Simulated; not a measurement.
# The cost of calculations on Li32CF32

The system is a supercell of composition Li32CF32 with a charge of −1 per cell. A run at the HSE06 level (65 atoms, 1×1×1 shifted k mesh) finished in 13 s, on one NVIDIA GB200 GPU and 8 threads of an Arm Neoverse V2.

Cell: 65 atoms, edges of 8.015 Å, angles of 90°, 7.92 Å³ per atom. Single point with forces, populations and analysis of states, run with an electronic-structure code. Settings: plane waves to 420 eV with PAW; a 1×1×1 shifted k mesh; spin-polarised; symmetry off; total moment held. HSE06 took 13 s on one NVIDIA GB200 GPU and 8 threads of an Arm Neoverse V2. Result: gap 2.64 eV, largest force 0.157 eV/Å, net moment 1.00 μB.

Starting cell: 65 atoms, edges of 8.015 Å, angles of 90°, 7.92 Å³ per atom. Its atoms' positions may differ from those above. Relaxation of the atoms, computed with an electronic-structure code. Further output: populations. Settings: plane waves to 420 eV with PAW; a 1×1×1 shifted k mesh; spin-polarised; symmetry off. PBEsol took 1.8 min on 7 threads of an Arm Neoverse V2. Result: gap 0.72 eV, net moment 1.00 μB.

The HSE06 run was launched with `dft run in.yaml --threads 8 --pin off --max-ram 118750MiB --runs-dir r --events-out ev --progress --plain --backend cuda --devices 0, --max-vram 170GiB`.

Each time is the wall time of a single run on a host shared with other jobs, which makes it rough. Other jobs may have used the GPU too. The program was a development build of December 2026, and later builds may differ in speed. With spin, its times can include a search for a lower state. Gaps lie between the cell's highest filled and lowest empty level on the k mesh. The 1×1×1 mesh is coarse, and a denser one would cost more. Results belong to these settings; their convergence is not shown here.
